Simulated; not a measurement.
# What PBE and CCSD(T) cost for GaSiH5O

GaSiH5O has 8 atoms, and is taken here as neutral and with spin multiplicity 1. A run at the CCSD(T)/def2-TZVPP level (191 basis functions) needed 55 s, on 4 threads of an Intel Xeon at 2.5 GHz.

Neighbour distances: Ga–O 1.65 Å, Ga–H 1.52 Å, Si–H 1.48 to 1.51 Å. No bond of normal length joins GaHO and SiH4, which come within 2.36 Å. The geometry need not be a minimum. Single points, run with an electronic-structure code. Hardware for each run: 4 threads of an Intel Xeon at 2.5 GHz.

| Method | Basis | Energy (hartree) | Correlation energy (hartree) | HOMO–LUMO gap (eV) | Wall time | Notes |
| --- | --- | --- | --- | --- | --- | --- |
| BLYP-D4 | def2-TZVPP (191 functions) | −2292.63800 | – | – | 2.4 s |  |
| PBE-D4 | def2-TZVPP (191 functions) | −2292.04632 | – | – | 2.2 s |  |
| B97M-V | def2-TZVPP (191 functions) | −2292.10190 | – | – | 7.5 s |  |
| r²SCAN-D4 | def2-TZVPP (191 functions) | −2292.49232 | – | – | 3.8 s |  |
| HF | STO-3G (37 functions) | −2263.16624 | – | – | 0.35 s |  |
| B3LYP-D4 | def2-TZVPP (191 functions) | −2292.65599 | – | – | 3.4 s |  |
| PBE0-D4 | def2-TZVPP (191 functions) | −2292.10424 | – | 6.27 | 3.4 s |  |
| ωB97M-V | def2-TZVPP (191 functions) | −2292.39982 | – | – | 9.5 s |  |
| PBE-QIDH | def2-TZVPP (191 functions) | −2291.66848 | – | – | 7.0 s | 15 frozen orbitals |
| MP2 | def2-QZVPP (366 functions) | −2290.88880 | −0.90706 | – | 25 s | 15 frozen orbitals |
| RPA@PBE | def2-TZVPP (191 functions) | −2290.89698 | −1.04108 | – | 6.0 s | 15 frozen orbitals |
| CCSD(T) | def2-TZVPP (191 functions) | −2290.60269 | −0.67542 | – | 55 s | 15 frozen orbitals |

With matching settings and hardware, PBE-QIDH/def2-TZVPP took about 3.2 times as long as PBE-D4/def2-TZVPP, RPA@PBE/def2-TZVPP about 2.7 times and CCSD(T)/def2-TZVPP about 25 times. No ratio to PBE-D4/def2-TZVPP is drawn for MP2/def2-QZVPP, since the runs differ in settings.

The CCSD(T)/def2-TZVPP run was launched with `dft run in.yaml --threads 4 --pin off --events-out ev --progress --plain --max-ram 9574MiB`.

Times are wall-clock times, each measured once on a shared host, where other jobs can slow it. The program was a development build of December 2026, and later builds may differ in speed. Unless noted, its times include a search for a lower state from other starts. Results belong to these settings; their convergence is not shown here.
